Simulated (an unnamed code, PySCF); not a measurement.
How long does MP2 take for C4H12Ge?

C4H12Ge (SMILES CCC[CH2][GeH3]) has 17 atoms, and is taken here as neutral and with spin multiplicity 1. A run at the MP2/def2-TZVPP level (340 basis functions) needed 26 s in the unnamed code, on 2 threads of an Arm Neoverse V1.

Neighbour distances: Ge–C 1.96 Å, C–C 1.52 Å, Ge–H 1.54 Å, C–H 1.09 to 1.10 Å. NMR calculations, computed with PySCF 2.14.0 (with in-house routines). Settings: pcSseg-2 (375 functions); density fitting. Each run used 1 thread of an Arm Neoverse V1.

Method   Mean C shielding (ppm)  Mean H shielding (ppm)  HOMO–LUMO gap (eV)  Notes
KT3      157.9                   29.69                   6.78
B97-2    161.2                   29.72                   8.51
PBE0     162.3                   29.61                   8.71                also field gradients and fields on a grid
ωB97X-D  163.0                   29.75                   12.22

With matching settings and hardware, ωB97X-D took about as long as KT3. No ratio to KT3 is drawn for PBE0, since the runs differ in settings.

Another geometry was used too. Neighbour distances: Ge–C 1.98 Å, C–C 1.53 Å, Ge–H 1.55 Å, C–H 1.11 Å. Single points, run with the unnamed code. Each run used 2 threads of an Arm Neoverse V1.

Method   Basis                       Energy (hartree)  Correlation energy (hartree)  Wall time  Notes
MP2      def2-TZVPP (340 functions)  −2234.85394       −0.97914                      26 s       13 frozen orbitals
CCSD(T)  def2-SVP (148 functions)    −2234.35915       −0.91680                      84 s       13 frozen orbitals

No ratio is drawn from the two times, since the runs differ in settings.

Another geometry was used too. Neighbour distances: Ge–C 1.98 Å, C–C 1.52 Å, Ge–H 1.50 Å, C–H 1.09 to 1.10 Å. Single point, run with the unnamed code. Settings: def2-SVP (148 functions); no search from other starts. r²SCAN-D4 took 1.6 s on 2 threads of an Intel Xeon Platinum 8488C (Sapphire Rapids). Result: energy −2236.15626 hartree.

The MP2/def2-TZVPP run was launched with:
    dft run input.yaml --threads 2 --pin off --max-ram 5220MiB --events-out events.jsonl --progress --plain --runs-dir runs

Each time is the wall time of a single run on a shared host, where other jobs can slow it. The times of the unnamed code are those of a development build of December 2026. Unless noted, its times include a search for a lower state from other starts. The results hold for the settings shown, and need not be converged.
